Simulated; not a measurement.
What PBEsol and r²SCAN cost for Ti3VAl8

The system is a crystal of composition Ti3VAl8. A relaxation of cell and atoms at the r²SCAN level (12 atoms, 8×8×6 k mesh) took 9.3 min, on 2 threads of a virtual AMD Turin (Zen 5). Every run below took under ten minutes.

Starting cell: 12 atoms, space group Cm, edges of 5.546, 5.546 and 6.310 Å, angles of 102.5°, 102.5° and 90.7°, 15.38 Å³ per atom. Relaxation of cell and atoms, run with an electronic-structure code. Further output: populations. Settings: plane waves to 500 eV with PAW; an 8×8×6 k mesh; spin-polarised. r²SCAN took 9.3 min on 2 threads of a virtual AMD Turin (Zen 5). Result: relaxed volume 15.36 Å³/atom, no gap.

Starting cell: 12 atoms, space group Cm, edges of 5.523, 5.523 and 6.302 Å, angles of 102.5°, 102.5° and 90.7°, 15.24 Å³ per atom. Relaxation of cell and atoms, run with an electronic-structure code. Further output: populations. Settings: plane waves to 420 eV with PAW; an 8×8×6 k mesh; spin-polarised. PBEsol took 6.5 min on 2 threads of a virtual AMD Turin (Zen 5). Result: relaxed volume 15.23 Å³/atom, no gap.

The r²SCAN run was launched with:
    dft run input.yaml --threads 2 --pin off --max-ram 5120MiB --backend cpu --events-out ev --progress --plain --runs-dir out

Each time is the wall time of a single run on a host shared with other jobs, which makes it rough. The program was a development build of December 2026, and later builds may differ in speed. With spin, its times can include a search for a lower state. Some runs may not have reached the lowest state. The results hold for the settings shown, and need not be converged.
